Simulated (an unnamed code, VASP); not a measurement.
# How long does r²SCAN take for Zn3S5?

The system is a crystal of composition Zn3S5. A run at the r²SCAN level (8 atoms, 12×12×4 k mesh) took 2.7 min in the unnamed code, on 1 thread of an Intel Xeon at 2.5 GHz (Skylake/Cascade Lake).

Starting cell: 8 atoms, space group P3m1, edges of 3.931, 3.931 and 13.350 Å, angles of 90°, 90° and 120°, 22.33 Å³ per atom. Relaxation of cell and atoms, computed with VASP 6.6.1. Settings: plane waves to 600 eV with PAW (S, Zn); a 12×12×4 k mesh; no spin polarisation; PBE. Result: relaxed volume 22.34 Å³/atom, no gap.

A busy host probably lengthened the run of PBE.

Another cell: 8 atoms, space group P3m1, edges of 3.933, 3.933 and 13.320 Å, angles of 90°, 90° and 120°, 22.30 Å³ per atom. Single point with forces and stress, computed with the unnamed code. Settings: plane waves to 500 eV with PAW; a 12×12×4 k mesh; no spin polarisation. r²SCAN took 2.7 min on 1 thread of an Intel Xeon at 2.5 GHz (Skylake/Cascade Lake). Result: no gap, pressure −2.3 GPa, largest force 0.206 eV/Å.

The r²SCAN run was launched with `dft run input.yaml --threads 1 --pin off --max-ram 2560MiB --backend cpu --events-out ev --progress --plain --runs-dir out`.

Each time is the wall time of a single run on a shared host, where other jobs can slow it. The unnamed code was a development build of December 2026, and later builds may differ in speed. The results hold for the settings shown, and need not be converged.
